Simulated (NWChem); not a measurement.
# How long does B2PLYP take for C2H8BNO?

C2H8BNO (SMILES CCB(N)O) has 13 atoms, and is taken here as neutral and with spin multiplicity 1. A run at the B2PLYP/pcseg-1 level (110 basis functions) finished in 33 s in NWChem, on 1 thread of an Intel Xeon Platinum 8488C (Sapphire Rapids). Every run below took under five minutes.

Neighbour distances include: B–O 1.38 Å, C–C 1.53 Å, B–N 1.41 Å, B–C 1.58 Å. Single points, run with NWChem 7.3.0.

| Method | Basis | Energy (hartree) | HOMO–LUMO gap (eV) | Dipole (D) | Wall time | Hardware | Notes |
| --- | --- | --- | --- | --- | --- | --- | --- |
| HF | def2-SVP (110 functions) | −234.32878 | – | 2.79 | 20 s | 1 thread, AMD EPYC 9R14 (Zen 4) | also forces |
| B3LYP | 6-31G* (86 functions) | −235.94935 | 8.86 | 2.73 | 68 s | 1 thread, Intel Xeon Platinum 8488C (Sapphire Rapids) | also forces |
| PBE0 | def2-SVP (110 functions) | −235.51084 | – | 2.76 | 27 s | 1 thread, AMD EPYC 9R14 (Zen 4) | also forces |
| B2PLYP | pcseg-1 (110 functions) | −235.66080 | – | – | 33 s | 1 thread, Intel Xeon Platinum 8488C (Sapphire Rapids) | 5 frozen orbitals |

No ratio to HF/def2-SVP is drawn for B3LYP/6-31G*, PBE0/def2-SVP or B2PLYP/pcseg-1, since the runs differ in hardware or settings.

The B2PLYP/pcseg-1 run was launched with `nwchem geom.nw > geom.out`.

Each time is the wall time of a single run on a shared host, where other jobs can slow it. Results belong to these settings; their convergence is not shown here.
